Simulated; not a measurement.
Timings for Mg8Ga15AlO32: r²SCAN and HSE06

The system is a periodic cell of composition Mg8Ga15AlO32. A run at the HSE06 level (56 atoms, 1×1×1 k mesh) took 7.8 s, on one NVIDIA GB200 GPU and 8 threads of an Arm Neoverse V2. Every run below took under ten seconds.

Cell: 56 atoms, space group R-3m, edges of 8.345 Å, angles of 90°, 10.38 Å³ per atom. Single points with forces, populations and analysis of states, computed with an electronic-structure code. Settings: a 1×1×1 k mesh; no spin polarisation. Each run used one NVIDIA GB200 GPU and 8 threads of an Arm Neoverse V2.

Method  Basis        Gap (eV)  Largest force (eV/Å)  Wall time
r²SCAN  PAW, 500 eV  4.08      0.112                 2.4 s
HSE06   PAW, 420 eV  5.13      0.162                 7.8 s

No cost ratio is given, since the runs differ in settings.

The HSE06 run was launched with:
    dft run in.yaml --threads 8 --pin off --max-ram 118750MiB --runs-dir r --events-out ev --progress --plain --backend cuda --devices 0, --max-vram 170GiB

Times are wall-clock times, each measured once on a host shared with other jobs, which makes it rough. Other jobs may have used the GPU too. The times of the program are those of a development build of December 2026. Gaps are read on the k mesh, which can miss the band edges. The 1×1×1 mesh is coarse, and a denser one would cost more. Results belong to these settings; their convergence is not shown here.
